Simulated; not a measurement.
TiN3H7O at 2 levels of theory: results, times and hardware

TiN3H7O has 12 atoms, and is taken here as neutral and with spin multiplicity 1. A run at the r²SCAN-D4/def2-SVP level (122 basis functions) took 1.1 s, on 2 threads of an AMD EPYC 9B45 (Zen 5).

Neighbour distances include: Ti–O 1.72 Å, Ti–N 1.94 to 2.76 Å, N–N 1.42 to 1.45 Å, Ti–H 1.64 to 1.66 Å. Single points, run with an electronic-structure code. Hardware for each run: 2 threads of an AMD EPYC 9B45 (Zen 5).

Method     Basis                     Energy (hartree)  HOMO–LUMO gap (eV)  Wall time  Notes
r²SCAN-D4  def2-SVP (122 functions)  −1092.67208       2.75                1.1 s      no search from other starts
HF         STO-3G (45 functions)     −1079.00505       –                   0.16 s

No cost ratio is given, since the runs differ in settings.

The r²SCAN-D4/def2-SVP run was launched with:
    dft run input.yaml --threads 2 --pin off --max-ram 5220MiB --events-out events.jsonl --progress --plain --runs-dir runs

Each time is the wall time of a single run on a host shared with other jobs, which makes it rough. The program was a development build of December 2026, and later builds may differ in speed. Unless noted, its times include a search for a lower state from other starts. The results hold for the settings shown, and need not be converged.
